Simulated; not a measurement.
# What r²SCAN and CCSD(T) cost for GeNO2

GeNO2 (SMILES [O]=[Ge]=[N][O-]) has 4 atoms, and is taken here with a charge of −1 and with spin multiplicity 1. A run at the CCSD(T)/def2-SVPD level (104 basis functions) took 29 s, on 1 thread of an Intel Xeon 6975P-C (Granite Rapids).

Neighbour distances: Ge–O 1.69 Å, Ge–N 2.16 Å, N–O 1.22 Å. Single points, computed with an electronic-structure code. Hardware for each run: 1 thread of an Intel Xeon 6975P-C (Granite Rapids).
- PBE0 (def2-TZVPD, 171 functions; also forces): 5.4 s; energy −2281.77116 hartree, HOMO–LUMO gap 2.55 eV
- MP2 (def2-TZVPPD, 171 functions; 12 frozen orbitals): 9.6 s; energy −2280.47572 hartree, correlation energy −0.92611 hartree
- CCSD(T) (def2-SVPD, 104 functions; 12 frozen orbitals): 29 s; energy −2279.86703 hartree, correlation energy −0.82509 hartree

No ratio to PBE0/def2-TZVPD is drawn for MP2/def2-TZVPPD or CCSD(T)/def2-SVPD, since the runs differ in settings. The highest filled level lies above zero in at least one run, where the extra charge is then held only by the finite basis.

Another geometry was used too. Neighbour distances: Ge–O 1.63 Å, Ge–N 2.15 Å, N–O 1.26 Å. Single point, run with an electronic-structure code. Settings: def2-SVPD (104 functions); no search from other starts. r²SCAN-D4 took 3.6 s on 1 thread of an Intel Xeon 6975P-C (Granite Rapids). Result: energy −2281.63922 hartree.

The CCSD(T)/def2-SVPD run was launched with `dft run input.yaml --threads 1 --pin off --max-ram 2610MiB --events-out events.jsonl --progress --plain --runs-dir runs`.

Times are wall-clock times, each measured once on a host shared with other jobs, which makes it rough. The times of the program are those of a development build of December 2026. Unless noted, its times include a search for a lower state from other starts. Results belong to these settings; their convergence is not shown here.
